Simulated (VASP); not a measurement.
# What PBE and G₀W₀@PBE cost for Ga3AlN4

The system is a crystal of composition Ga3AlN4. A run at the G₀W₀@PBE level (8 atoms, 6×6×2 k mesh) needed 65 min in VASP, with 1 MPI rank on an AMD EPYC (Zen 5).

Cell: 8 atoms, space group P3m1, edges of 3.163, 3.163 and 10.278 Å, angles of 90°, 90° and 120°, 11.13 Å³ per atom. Single points, computed with VASP 6.6.1. Settings: no spin polarisation. Each run used 1 MPI rank on an AMD EPYC (Zen 5).

| Method | Basis | k mesh | Gap (eV) | Pressure (GPa) | Largest force (eV/Å) | Wall time | Notes |
| --- | --- | --- | --- | --- | --- | --- | --- |
| PBE | PAW (Al, Ga_d, N), 600 eV | 6×6×2 | 2.36 | 5.6 | 0.094 | 59 s | also forces and stress |
| r²SCAN | PAW (Al, Ga_d, N), 660 eV | 12×12×2 | 2.80 | 0.7 | 0.079 | 13 min | also forces and stress |
| G₀W₀@PBE | PAW (Al_GW, Ga_d_GW, N_GW), 500 eV | 6×6×2 | 3.62 | – | – | 65 min | 296 bands; screening to 120 eV; PRECFOCK = Fast |

No ratio to PBE is drawn for r²SCAN or G₀W₀@PBE, since the runs differ in settings. The 3.62 eV of G₀W₀@PBE is a quasiparticle gap; its starting point has 2.36 eV. The time of r²SCAN includes a first step with PBE, which took 2.5 min. Of the 65 min for G₀W₀@PBE, the GW step itself took 59 min.

Starting cell: 8 atoms, space group P3m1, edges of 3.195, 3.195 and 10.387 Å, angles of 90°, 90° and 120°, 11.48 Å³ per atom. Relaxation of cell and atoms, run with VASP 6.6.1. Settings: plane waves to 660 eV with PAW (Al, Ga_d, N); a 12×12×2 k mesh; no spin polarisation. r²SCAN took 64 min with 1 MPI rank on an Intel Xeon (Emerald Rapids). Result: relaxed volume 11.17 Å³/atom, gap 2.77 eV.

The time of r²SCAN includes a first relaxation with PBE, which took 6.9 min.

Each step of the G₀W₀@PBE run was launched with `mpirun -np 1 vasp_std > vasp.out`.

Each time is the wall time of a single run on a shared host, where other jobs can slow it. Gaps are read on the k mesh, which can miss the band edges. Results belong to these settings; their convergence is not shown here.
